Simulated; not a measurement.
# What BLYP and CCSD(T) cost for CH6BFSi

CH6BFSi (SMILES B[SiH2]CF) has 10 atoms, and is taken here as neutral and with spin multiplicity 1. A run at the CCSD(T)/def2-TZVPP level (219 basis functions) needed 93 s, on 2 threads of an Arm Neoverse V2. Every run below took under five minutes.

Neighbour distances include: Si–C 1.90 Å, B–Si 2.01 Å, C–F 1.39 Å, Si–H 1.49 Å. Single points, computed with an electronic-structure code. Each one ran with 2 threads of an Arm Neoverse V2.

| Method | Basis | Energy (hartree) | Correlation energy (hartree) | HOMO–LUMO gap (eV) | Dipole (D) | Wall time | Notes |
| --- | --- | --- | --- | --- | --- | --- | --- |
| BLYP-D4 | def2-TZVPP (219 functions) | −455.87907 | – | 3.35 | – | 2.4 s |  |
| revPBE-D4 | def2-TZVPP (219 functions) | −455.82128 | – | 3.34 | – | 2.4 s |  |
| B97M-V | def2-TZVPP (219 functions) | −455.81842 | – | 3.90 | – | 12 s |  |
| r²SCAN-D4 | def2-TZVPP (219 functions) | −455.80420 | – | 3.92 | 1.83 | 5.5 s | also forces |
| HSE06-D4 | def2-TZVPP (219 functions) | −455.59929 | – | 4.90 | – | 3.3 s |  |
| PBE0-D4 | def2-TZVPP (219 functions) | −455.61515 | – | 5.69 | – | 3.1 s |  |
| ωB97X-V | def2-TZVPP (219 functions) | −455.82437 | – | 10.31 | – | 9.0 s |  |
| B2PLYP | def2-TZVPP (219 functions) | −455.67537 | – | – | – | 5.5 s | 8 frozen orbitals |
| MP2 | def2-QZVPP (421 functions) | −455.15617 | −0.69494 | – | – | 21 s | 8 frozen orbitals |
| RPA@PBE | def2-TZVPP (219 functions) | −455.51104 | −1.11638 | – | – | 5.5 s | 8 frozen orbitals |
| CCSD(T) | def2-TZVPP (219 functions) | −455.16045 | −0.71574 | – | – | 93 s | 8 frozen orbitals |

With matching settings and hardware, B2PLYP/def2-TZVPP took about 2.3 times as long as BLYP-D4/def2-TZVPP, RPA@PBE/def2-TZVPP about 2.3 times and CCSD(T)/def2-TZVPP about 39 times. No ratio to BLYP-D4/def2-TZVPP is drawn for r²SCAN-D4/def2-TZVPP or MP2/def2-QZVPP, since the runs differ in settings.

The CCSD(T)/def2-TZVPP run was launched with `dft run in.yaml --threads 2 --pin off --events-out ev --progress --plain --max-ram 4352MiB`.

Times are wall-clock times, each measured once on a host shared with other jobs, which makes it rough. The program was a development build of December 2026, and later builds may differ in speed. Unless noted, its times include a search for a lower state from other starts. Results belong to these settings; their convergence is not shown here.
